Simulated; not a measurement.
# Timings for CH4Na2Si: r²SCAN and PBE0

CH4Na2Si (SMILES C[SiH]([Na])[Na]) has 8 atoms, and is taken here as neutral and with spin multiplicity 3, which need not be its ground state. A run at the PBE0/def2-TZVPD level (186 basis functions) needed 37 s, on 2 threads of an Intel Xeon at 2.5 GHz (Skylake/Cascade Lake).

Neighbour distances: Na–Si 2.77 Å, Si–C 1.94 Å, Si–H 1.53 Å, C–H 1.10 Å. Single point, computed with an electronic-structure code. Settings: def2-TZVPD (186 functions); unrestricted. PBE0 took 37 s on 2 threads of an Intel Xeon at 2.5 GHz (Skylake/Cascade Lake). Result: energy −654.18047 hartree.

Another geometry was used too. Neighbour distances: Na–Si 2.82 Å, Si–C 1.92 Å, Si–H 1.52 Å, C–H 1.09 Å. Single point, run with an electronic-structure code. Settings: def2-SVP (82 functions); unrestricted; no search from other starts. r²SCAN-D4 took 14 s on 2 threads of an Intel Xeon at 2.5 GHz (Skylake/Cascade Lake). Result: energy −654.17720 hartree.

The PBE0/def2-TZVPD run was launched with `dft run input.yaml --threads 2 --pin off --max-ram 4350MiB --events-out events.jsonl --progress --plain --runs-dir runs`.

Each time is the wall time of a single run on a shared host, where other jobs can slow it. The program was a development build of December 2026, and later builds may differ in speed. Unless noted, its times include a search for a lower state from other starts. Results belong to these settings; their convergence is not shown here.
